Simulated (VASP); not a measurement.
# Timings for ZnGe15S32: PBEsol and HSE06

The system is a slab of composition ZnGe15S32. A run at the HSE06 level (48 atoms, 1×1×1 k mesh) finished in 34 min in VASP, with 4 MPI ranks on an Intel Xeon Platinum 8375C (Ice Lake).

Cell: 48 atoms, edges of 13.580, 13.580 and 18.000 Å, angles of 90°, 90° and 120°. Single points with forces, stress and fields on a grid, computed with VASP 6.6.1. Settings: plane waves to 410 eV with PAW (Ge_d, S, Zn); a 1×1×1 k mesh; no spin polarisation.

| Method | Largest force (eV/Å) | Wall time | Hardware | Notes |
| --- | --- | --- | --- | --- |
| PBEsol | 0.026 | 18 min | 1 MPI rank, AMD EPYC (Zen 5) |  |
| HSE06 | 0.305 | 34 min | 4 MPI ranks, Intel Xeon Platinum 8375C (Ice Lake) | PRECFOCK = Fast |

No ratio is drawn from the two times, since the runs differ in hardware and settings. The time of HSE06 includes a first step with PBE, which took 8.4 min.

Each step of the HSE06 run was launched with `mpirun -np 4 vasp_gam > vasp.out`.

Times are wall-clock times, each measured once on a shared host, where other jobs can slow it. Results belong to these settings; their convergence is not shown here.
